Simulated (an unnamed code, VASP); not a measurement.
# NaLiICl at 9 levels of theory: results, times and hardware

The system is a crystal of composition NaLiICl. A run at the G₀W₀@PBE level (4 atoms, 4×4×2 k mesh) finished in 2.4 min in the unnamed code, on 2 threads of an Arm Neoverse V2.

Cell: 4 atoms, space group P4/mmm, edges of 4.067, 4.067 and 6.139 Å, angles of 90°, 25.38 Å³ per atom. Single points, run with the unnamed code. Settings: no spin polarisation.

| Method | Basis | k mesh | Gap (eV) | Pressure (GPa) | Wall time | Hardware | Notes |
| --- | --- | --- | --- | --- | --- | --- | --- |
| PBE | PAW, 420 eV | 6×6×4 | 4.27 | 0.6 | 2.6 s | 2 threads, Arm Neoverse V2 | also forces, stress and bands on a path |
| r²SCAN | PAW, 500 eV | 6×6×4 | 5.04 | 0.0 | 4.3 s | 2 threads, Arm Neoverse V2 | also forces and stress |
| HSE06 | PAW, 420 eV | 4×4×2 | 5.33 | 0.2 | 18 s | 4 threads, Intel Xeon Platinum 8259CL (Cascade Lake) | also forces and stress |
| PBE0 | PAW, 420 eV | 4×4×4 | 6.01 | 0.1 | 2.1 min | 2 threads, Arm Neoverse N1 | also forces, stress and bands on a path |
| G₀W₀@HSE06 | PAW, 420 eV | 4×4×2 | 6.87 | – | 6.3 min | 2 threads, Arm Neoverse V2 | 381 empty bands; screening to 140 eV; contour deformation |
| G₀W₀@LDA | PAW, 420 eV | 4×4×2 | 6.15 | – | 2.3 min | 2 threads, Arm Neoverse V2 | 381 empty bands; screening to 140 eV; contour deformation |
| G₀W₀@PBE | PAW, 420 eV | 4×4×2 | 6.35 | – | 2.4 min | 2 threads, Arm Neoverse V2 | 381 empty bands; screening to 140 eV; contour deformation |

No ratio to PBE is drawn for the higher levels, since the runs differ in hardware or settings. The 6.87 eV of G₀W₀@HSE06 is a quasiparticle gap; its starting point has 5.33 eV.

The starting cell is the same as above. Relaxation of cell and atoms, run with the unnamed code. Further output: fields on a grid. Settings: plane waves to 420 eV with PAW; a 4×4×4 k mesh; no spin polarisation. HSE06 took 3.9 min on 2 threads of an Arm Neoverse N1. Result: relaxed volume 25.63 Å³/atom, gap 5.29 eV.

Another cell: 4 atoms, space group P4/mmm, edges of 4.092, 4.092 and 6.215 Å, angles of 90°, 26.01 Å³ per atom. Single points with forces and stress, computed with VASP 6.6.1. Settings: no spin polarisation.

| Method | Basis | k mesh | Gap (eV) | Pressure (GPa) | Hardware | Notes |
| --- | --- | --- | --- | --- | --- | --- |
| PBE | PAW (Cl, I, Li_sv, Na_pv), 520 eV | 4×4×4 | 4.19 | – | 1 MPI rank, Intel Xeon 6975P-C (Granite Rapids) | also fields on a grid |
| r²SCAN | PAW (Cl, I, Li_sv, Na_pv), 520 eV | 5×5×3 | 5.02 | – | 1 MPI rank, Intel Xeon Platinum 8259CL (Cascade Lake) | also fields on a grid |
| r²SCANh | PAW (Cl, I, Li_sv, Na_pv), 720 eV | 4×4×2 | 5.54 | −0.7 | 1 MPI rank, Intel Xeon |  |

Starting cell: 4 atoms, space group P4/mmm, edges of 4.092, 4.092 and 6.224 Å, angles of 90°, 26.06 Å³ per atom. Relaxations of cell and atoms, run with the unnamed code. Settings: a 6×6×4 k mesh; no spin polarisation. Each run used 2 threads of an Arm Neoverse N1.

| Method | Basis | Relaxed volume (Å³/atom) | Gap (eV) | Wall time | Notes |
| --- | --- | --- | --- | --- | --- |
| PBEsol | PAW, 420 eV | 24.67 | 4.19 | 17 s |  |
| r²SCAN | PAW, 500 eV | 25.38 | 5.04 | 35 s | also fields on a grid |

No cost ratio is given, since the runs differ in settings.

The G₀W₀@PBE run was launched with `dft run input.yaml --threads 2 --pin off --max-ram 3686MiB --backend cpu --events-out ev --progress --plain --runs-dir out`.

Times are wall-clock times, each measured once on a host shared with other jobs, which makes it rough. The times of the unnamed code are those of a development build of December 2026. Gaps are read on the k mesh, which can miss the band edges. Results belong to these settings; their convergence is not shown here.
